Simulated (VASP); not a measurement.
# Timings for W2InO6: PBE and r²SCAN

The system is a crystal of composition W2InO6. A relaxation of cell and atoms at the r²SCAN level (9 atoms, 5×5×5 k mesh) finished in 44 min in VASP, with 1 MPI rank on an Intel Xeon (Emerald Rapids).

Starting cell: 9 atoms, space group Fm-3m, edges of 5.714 Å, angles of 60°, 14.66 Å³ per atom. Relaxations of cell and atoms, computed with VASP 6.6.1. Settings: a 5×5×5 k mesh; no spin polarisation.

| Method | Basis | Relaxed volume (Å³/atom) | Gap (eV) | Wall time | Hardware |
| --- | --- | --- | --- | --- | --- |
| PBE | PAW (In_d, O, W_sv), 600 eV | 13.39 | none | 4.4 min | 1 MPI rank, Intel Xeon Platinum 8124M (Skylake/Cascade Lake) |
| r²SCAN | PAW (In_d, O, W_sv), 660 eV | 13.09 | none | 44 min | 1 MPI rank, Intel Xeon (Emerald Rapids) |

No ratio is drawn from the two times, since the runs differ in hardware and settings. The time of r²SCAN includes a first relaxation with PBE, which took 8.7 min.

Each step of the r²SCAN run was launched with `mpirun -np 1 vasp_std > vasp.out`.

Times are wall-clock times, each measured once on a shared host, where other jobs can slow it. Results belong to these settings; their convergence is not shown here.
